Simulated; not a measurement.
The cost of calculations on LaAs2

The system is a crystal of composition LaAs2. A relaxation of cell and atoms at the r²SCAN+rVV10 level (6 atoms, 6×6×6 k mesh) took 2.3 min, on 2 threads of an Arm Neoverse V2. Every run below took under five minutes.

Starting cell: 6 atoms, space group I-42d, edges of 5.691 Å, angles of 109.8°, 109.8° and 108.8°, 23.65 Å³ per atom. Relaxation of cell and atoms, run with an electronic-structure code. Settings: plane waves to 500 eV with PAW; a 6×6×6 k mesh; no spin polarisation. r²SCAN+rVV10 took 2.3 min on 2 threads of an Arm Neoverse V2. Result: relaxed volume 24.45 Å³/atom, no gap.

Starting cell: 6 atoms, space group I-42d, edges of 6.047 Å, angles of 121.4°, 121.4° and 87.6°, 25.47 Å³ per atom. Relaxation of cell and atoms, run with an electronic-structure code. Further output: fields on a grid. Settings: plane waves to 420 eV with PAW; a 6×6×6 k mesh; no spin polarisation. PBEsol took 4.0 min on 2 threads of an Arm Neoverse V2. Result: relaxed volume 23.65 Å³/atom, no gap.

The r²SCAN+rVV10 run was launched with:
    dft run input.yaml --threads 2 --pin off --max-ram 2211MiB --backend cpu --events-out ev --progress --plain --runs-dir out

Each time is the wall time of a single run on a shared host, where other jobs can slow it. The times of the program are those of a development build of December 2026. Results belong to these settings; their convergence is not shown here.
